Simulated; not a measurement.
# The cost of calculations on CH4FO2Sc

CH4FO2Sc has 9 atoms, and is taken here with a charge of −1 and with spin multiplicity 2. A run at the PBE0-DH/6-31G level (71 basis functions) finished in 2.6 s, on 4 threads of an Arm Neoverse V2. Every run below took under ten seconds.

Neighbour distances include: Sc–F 1.86 Å, Sc–O 1.86 Å, C–O 1.39 Å, O–H 0.95 Å. Single point with forces, run with an electronic-structure code. Settings: STO-3G (42 functions); unrestricted; density fitting. LC-ωPBE took 1.0 s on 4 threads of an Arm Neoverse V2. Result: energy −1039.58713 hartree.

Another geometry was used too. Neighbour distances include: Sc–F 1.79 Å, Sc–O 1.78 to 1.79 Å, C–O 1.33 Å, O–H 0.91 Å. The geometry need not be a minimum. Single point, computed with an electronic-structure code. Settings: 6-31G (71 functions); unrestricted. PBE0-DH (9 frozen orbitals) took 2.6 s on 4 threads of an Arm Neoverse V2. Result: energy −1050.96236 hartree.

The PBE0-DH/6-31G run was launched with `dft run in.yaml --threads 4 --pin off --events-out ev --progress --plain --max-ram 10444MiB`.

Each time is the wall time of a single run on a shared host, where other jobs can slow it. The program was a development build of December 2026, and later builds may differ in speed. Unless noted, its times include a search for a lower state from other starts. Results belong to these settings; their convergence is not shown here.
